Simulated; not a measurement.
# Timings for C2H8FNSi: ωB97X and BHLYP

C2H8FNSi has 13 atoms, and is taken here with a charge of +1 and with spin multiplicity 2. A run at the BHLYP-D4/cc-pVDZ level (114 basis functions) finished in 7.0 s, on 4 threads of an Intel Xeon at 2.8 GHz.

Neighbour distances include: Si–F 1.61 Å, Si–N 1.71 Å, Si–C 1.86 Å, N–H 1.01 Å. Single points, computed with an electronic-structure code. Settings: unrestricted. Each run used 4 threads of an Intel Xeon at 2.8 GHz.

| Method | Basis | Energy (hartree) | Wall time |
| --- | --- | --- | --- |
| BHLYP-D4 | cc-pVDZ (114 functions) | −524.76041 | 7.0 s |
| ωB97X | 6-31G (65 functions) | −524.67880 | 6.0 s |

No cost ratio is given, since the runs differ in settings.

The BHLYP-D4/cc-pVDZ run was launched with `dft run in.yaml --threads 4 --pin off --events-out ev --progress --plain --max-ram 10444MiB`.

Times are wall-clock times, each measured once on a host shared with other jobs, which makes it rough. The program was a development build of December 2026, and later builds may differ in speed. Unless noted, its times include a search for a lower state from other starts. The results hold for the settings shown, and need not be converged.
